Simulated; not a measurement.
# What PBE0 and CCSD(T) cost for CH5ISnZn

CH5ISnZn has 9 atoms, and is taken here as neutral and with spin multiplicity 1. A run at the CCSD(T)/def2-SVP level (122 basis functions) took 48 s, on 2 threads of an Arm Neoverse V1. Every run below took under a minute.

Neighbour distances include: Sn–I 2.92 Å, Zn–I 2.85 Å, Zn–Sn 2.75 Å, Zn–C 1.94 Å. Single points, computed with an electronic-structure code. Settings: core potential. Each one ran with 2 threads of an Arm Neoverse V1.

| Method | Basis | Energy (hartree) | Correlation energy (hartree) | HOMO–LUMO gap (eV) | Dipole (D) | Wall time | Notes |
| --- | --- | --- | --- | --- | --- | --- | --- |
| PBE0 | def2-TZVPD (248 functions) | −2332.30878 | – | 5.44 | 2.48 | 17 s | also forces |
| MP2 | def2-TZVPP (265 functions) | −2330.50804 | −1.85873 | – | – | 14 s | 14 frozen orbitals |
| CCSD(T) | def2-SVP (122 functions) | −2329.14506 | −0.80126 | – | – | 48 s | 14 frozen orbitals |

No ratio to PBE0/def2-TZVPD is drawn for MP2/def2-TZVPP or CCSD(T)/def2-SVP, since the runs differ in settings.

The CCSD(T)/def2-SVP run was launched with `dft run input.yaml --threads 2 --pin off --max-ram 4350MiB --events-out events.jsonl --progress --plain --runs-dir runs`.

Each time is the wall time of a single run on a shared host, where other jobs can slow it. The times of the program are those of a development build of December 2026. Unless noted, its times include a search for a lower state from other starts. Results belong to these settings; their convergence is not shown here.
